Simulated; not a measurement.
# Timings for Cu3SbP4: PBE and r²SCAN

The system is a crystal of composition Cu3SbP4. A run at the r²SCAN level (8 atoms, 6×6×6 k mesh) needed 40 s, on 1 thread of an Arm Neoverse V1.

Cell: 8 atoms, space group P-43m, edges of 5.380 Å, angles of 90°, 19.46 Å³ per atom. Single points with forces and stress, run with an electronic-structure code. Settings: no spin polarisation. Hardware for each run: 1 thread of an Arm Neoverse V1.

| Method | Basis | k mesh | Gap (eV) | Pressure (GPa) | Largest force (eV/Å) | Wall time |
| --- | --- | --- | --- | --- | --- | --- |
| PBE | PAW, 420 eV | 4×4×4 | none | 0.2 | 0.032 | 8.8 s |
| r²SCAN | PAW, 500 eV | 6×6×6 | none | −2.2 | 0.091 | 40 s |

No ratio is drawn from the two times, since the runs differ in settings.

The r²SCAN run was launched with `dft run input.yaml --threads 1 --pin off --max-ram 2560MiB --backend cpu --events-out ev --progress --plain --runs-dir out`.

Times are wall-clock times, each measured once on a host shared with other jobs, which makes it rough. The times of the program are those of a development build of December 2026. Results belong to these settings; their convergence is not shown here.
